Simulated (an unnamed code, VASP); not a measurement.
# The cost of calculations on ZrBr

The system is a crystal of composition ZrBr. A relaxation of cell and atoms at the r²SCAN+rVV10 level (4 atoms, 8×8×8 k mesh) needed 71 s in the unnamed code, on 2 threads of an Intel Xeon 6975P-C (Granite Rapids).

Starting cell: 4 atoms, space group Cmcm, edges of 9.531, 9.531 and 3.253 Å, angles of 90°, 90° and 160.4°, 24.83 Å³ per atom. Relaxation of cell and atoms, computed with the unnamed code. Settings: plane waves to 500 eV with PAW; an 8×8×8 k mesh; no spin polarisation. r²SCAN+rVV10 took 71 s on 2 threads of an Intel Xeon 6975P-C (Granite Rapids). Result: relaxed volume 24.87 Å³/atom, no gap.

Another cell: 8 atoms, space group P2_1/m, edges of 9.557, 8.983 and 6.527 Å, angles of 87.4°, 92.4° and 160°, 23.94 Å³ per atom. Single point with forces and stress, computed with VASP 6.6.1. Settings: plane waves to 500 eV with PAW (Br, Zr_sv); a 6×6×4 k mesh; no spin polarisation; PBEsol. Result: no gap, pressure 0.1 GPa, largest force 0.013 eV/Å.

The r²SCAN+rVV10 run was launched with `dft run input.yaml --threads 2 --pin off --max-ram 2211MiB --backend cpu --events-out ev --progress --plain --runs-dir out`.

Each time is the wall time of a single run on a host shared with other jobs, which makes it rough. The times of the unnamed code are those of a development build of December 2026. Results belong to these settings; their convergence is not shown here.
